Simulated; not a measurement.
# What PBE and HSE06 cost for CuIn26P26

The system is a supercell of composition CuIn26P26. A run at the HSE06 level (53 atoms, 1×1×1 shifted k mesh) needed 82 s, on one NVIDIA H100 GPU and 4 threads of an AMD EPYC 7R13 (Zen 3), building on an earlier run.

Cell: 53 atoms, edges of 12.533 Å, angles of 60°, 26.27 Å³ per atom. Single points with forces, run with an electronic-structure code. Settings: spin-polarised; total moment held. Each run used one NVIDIA H100 GPU and 4 threads of an AMD EPYC 7R13 (Zen 3).
- PBE (plane waves to 420 eV with PAW (an earlier set); 2×2×2 shifted mesh; started from an earlier run; also populations, field gradients and analysis of states): 22 s; gap 0.05 eV, largest force 0.014 eV/Å, net moment 1.00 μB
- r²SCAN (plane waves to 500 eV with PAW (an earlier set); 2×2×2 shifted mesh): 10 s; gap 0.09 eV, largest force 0.120 eV/Å, net moment 1.00 μB
- HSE06 (plane waves to 420 eV with PAW (an earlier set); 1×1×1 shifted mesh; started from an earlier run; also populations, field gradients and analysis of states): 82 s; largest force 0.557 eV/Å

No ratio to PBE is drawn for r²SCAN or HSE06, since the runs differ in settings. At one k point in this cell, the results of HSE06 may be off.

Each time is the wall time of a single run on a shared host, where other jobs can slow it. Other jobs may have used the GPU too. The times of the program are those of a development build of December 2026. With spin, its times can include a search for a lower state. Gaps lie between the cell's highest filled and lowest empty level on the k mesh. Results belong to these settings; their convergence is not shown here.
